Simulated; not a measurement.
Timings for CH5NbO4: LDA, CCSD(T) and more

CH5NbO4 (SMILES C[O][Nb](=[O])([OH])[OH]) has 11 atoms, and is taken here as neutral and with spin multiplicity 1. A run at the CCSD(T)/def2-TZVPP level (281 basis functions) took 13 min, on 4 threads of an Arm Neoverse V2.

Neighbour distances: Nb–O 1.70 to 1.91 Å, C–O 1.40 Å, O–H 0.96 Å, C–H 1.09 Å. Single points, computed with an electronic-structure code. Settings: core potential. Hardware for each run: 4 threads of an Arm Neoverse V2.

Method      Basis                        Energy (hartree)  Correlation energy (hartree)  HOMO–LUMO gap (eV)  Dipole (D)  Wall time  Notes
LDA         def2-TZVPP (281 functions)   −396.76190        –                             5.46                –           1.8 s
revPBE-D4   def2-TZVPP (281 functions)   −399.35003        –                             5.51                –           2.9 s
B97M-V      def2-TZVPP (281 functions)   −399.29456        –                             6.10                –           14 s
r²SCAN-D4   def2-TZVPP (281 functions)   −399.25043        –                             5.98                2.47        7.5 s      also forces
HF          def2-mTZVPP (173 functions)  −396.89362        –                             –                   2.69        5.0 s      unrestricted; also forces
HSE06-D4    def2-TZVPP (281 functions)   −398.98052        –                             7.13                –           4.5 s
PBE0-D4     def2-TZVPP (281 functions)   −398.99726        –                             7.91                –           4.1 s
r²SCAN0-D4  def2-TZVPP (281 functions)   −399.13359        –                             8.26                –           7.5 s
PBE-QIDH    def2-TZVPP (281 functions)   −398.88742        –                             –                   –           9.0 s      5 frozen orbitals
MP2         def2-QZVPP (516 functions)   −398.72324        −1.74728                      –                   –           31 s       5 frozen orbitals
RPA@PBE     def2-TZVPP (281 functions)   −399.24932        −2.39573                      –                   –           10 s       5 frozen orbitals
CCSD(T)     def2-TZVPP (281 functions)   −398.61867        −1.66307                      –                   –           13 min     5 frozen orbitals

On like hardware and at like settings, PBE-QIDH/def2-TZVPP took about 5.0 times as long as LDA/def2-TZVPP, RPA@PBE/def2-TZVPP about 5.6 times and CCSD(T)/def2-TZVPP about 420 times. No ratio to LDA/def2-TZVPP is drawn for r²SCAN-D4/def2-TZVPP or MP2/def2-QZVPP, since the runs differ in settings.

The CCSD(T)/def2-TZVPP run was launched with:
    dft run in.yaml --threads 4 --pin off --events-out ev --progress --plain --max-ram 11315MiB

Each time is the wall time of a single run on a host shared with other jobs, which makes it rough. The times of the program are those of a development build of December 2026. Unless noted, its times include a search for a lower state from other starts. Results belong to these settings; their convergence is not shown here.
